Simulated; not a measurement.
# The cost of calculations on C2H6Cl2FHfN

C2H6Cl2FHfN has 13 atoms, and is taken here as neutral and with spin multiplicity 1. A run at the CCSD(T)/def2-TZVPP level (348 basis functions) needed 12 s, on one NVIDIA H100 GPU and 2 threads of an AMD EPYC 7R13 (Zen 3). Every run below took under a minute.

Neighbour distances include: Hf–Cl 2.36 Å, Hf–F 1.90 Å, Hf–N 1.99 Å, Hf–C 2.93 to 3.12 Å. Single points, run with an electronic-structure code. Settings: core potential. Hardware for each run: one NVIDIA H100 GPU and 2 threads of an AMD EPYC 7R13 (Zen 3).

| Method | Basis | Energy (hartree) | Correlation energy (hartree) | HOMO–LUMO gap (eV) | Dipole (D) | Wall time | Notes |
| --- | --- | --- | --- | --- | --- | --- | --- |
| LDA | def2-TZVPP (348 functions) | −1198.34089 | – | 3.92 | – | 2.2 s |  |
| revPBE-D4 | def2-TZVPP (348 functions) | −1203.09034 | – | 4.09 | – | 2.6 s |  |
| B97M-V | def2-TZVPP (348 functions) | −1202.98902 | – | 4.62 | – | 3.7 s |  |
| r²SCAN-D4 | def2-TZVPP (348 functions) | −1203.10841 | – | 4.50 | 3.26 | 3.6 s | also forces |
| HSE06-D4 | def2-TZVPP (348 functions) | −1202.66655 | – | 5.42 | – | 2.2 s |  |
| PBE0-D4 | def2-TZVPP (348 functions) | −1202.69541 | – | 6.20 | – | 3.0 s |  |
| ωB97 | def2-TZVPP (348 functions) | −1203.22486 | – | – | – | 3.6 s |  |
| PBE-QIDH | def2-TZVPP (348 functions) | −1202.41301 | – | – | – | 3.0 s | 14 frozen orbitals |
| MP2 | def2-QZVPP (629 functions) | −1201.71487 | −1.66005 | – | – | 4.9 s | 14 frozen orbitals |
| RPA@PBE | def2-TZVPP (348 functions) | −1202.30055 | −2.38135 | – | – | 8.5 s | 14 frozen orbitals |
| CCSD(T) | def2-TZVPP (348 functions) | −1201.64193 | −1.62402 | – | – | 12 s | 14 frozen orbitals |

No ratio to LDA/def2-TZVPP is drawn for the higher levels, because of different settings or a GPU on a shared host.

The CCSD(T)/def2-TZVPP run was launched with `dft run in.yaml --threads 2 --pin off --events-out ev --progress --plain --max-ram 22528MiB --backend cuda --devices 0, --max-vram 18GiB`.

Times are wall-clock times, each measured once on a shared host, where other jobs can slow it. Other jobs may have used the GPU too. The program was a development build of December 2026, and later builds may differ in speed. Unless noted, its times include a search for a lower state from other starts. The results hold for the settings shown, and need not be converged.
